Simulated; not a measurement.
# How long does CCSD(T) take for C2H6F2OSi?

C2H6F2OSi (SMILES OC[SiH](F)CF) has 12 atoms, and is taken here as neutral and with spin multiplicity 1. A run at the CCSD(T)/def2-TZVPP level (281 basis functions) needed 4.0 min, on 4 threads of an Intel Xeon Platinum 8488C (Sapphire Rapids).

Neighbour distances include: Si–F 1.61 Å, Si–C 1.87 to 1.88 Å, C–F 1.40 Å, C–O 1.42 Å. Single points, computed with an electronic-structure code. Hardware for each run: 4 threads of an Intel Xeon Platinum 8488C (Sapphire Rapids).

| Method | Basis | Energy (hartree) | Correlation energy (hartree) | HOMO–LUMO gap (eV) | Dipole (D) | Wall time | Notes |
| --- | --- | --- | --- | --- | --- | --- | --- |
| PBE-D4 | def2-TZVPP (281 functions) | −643.91800 | – | 5.16 | 1.11 | 2.5 s | also forces |
| r²SCAN-D4 | def2-TZVPP (281 functions) | −644.24698 | – | 5.89 | 1.18 | 4.2 s | also forces |
| PBE0-D4 | def2-TZVPP (281 functions) | −643.95595 | – | 7.65 | – | 4.2 s |  |
| ωB97M-V | def2-TZVPP (281 functions) | −644.30649 | – | 11.74 | 1.27 | 12 s | also forces |
| ωB97X-V | def2-TZVPP (281 functions) | −644.27958 | – | 12.17 | – | 9.0 s |  |
| B2PLYP | def2-TZVPP (281 functions) | −644.09199 | – | – | – | 6.5 s | 10 frozen orbitals |
| MP2 | def2-QZVPP (535 functions) | −643.44301 | −1.29986 | – | – | 27 s | 10 frozen orbitals |
| CCSD(T) | def2-TZVPP (281 functions) | −643.39472 | −1.27716 | – | – | 4.0 min | 10 frozen orbitals |

At the same numerical settings on the same kind of machine, r²SCAN-D4/def2-TZVPP took about 1.7 times as long as PBE-D4/def2-TZVPP, and ωB97M-V/def2-TZVPP about 4.6 times. No ratio to PBE-D4/def2-TZVPP is drawn for the other higher levels, since the runs differ in settings.

The CCSD(T)/def2-TZVPP run was launched with `dft run in.yaml --threads 4 --pin off --events-out ev --progress --plain --max-ram 10444MiB`.

Each time is the wall time of a single run on a shared host, where other jobs can slow it. The program was a development build of December 2026, and later builds may differ in speed. Unless noted, its times include a search for a lower state from other starts. The results hold for the settings shown, and need not be converged.
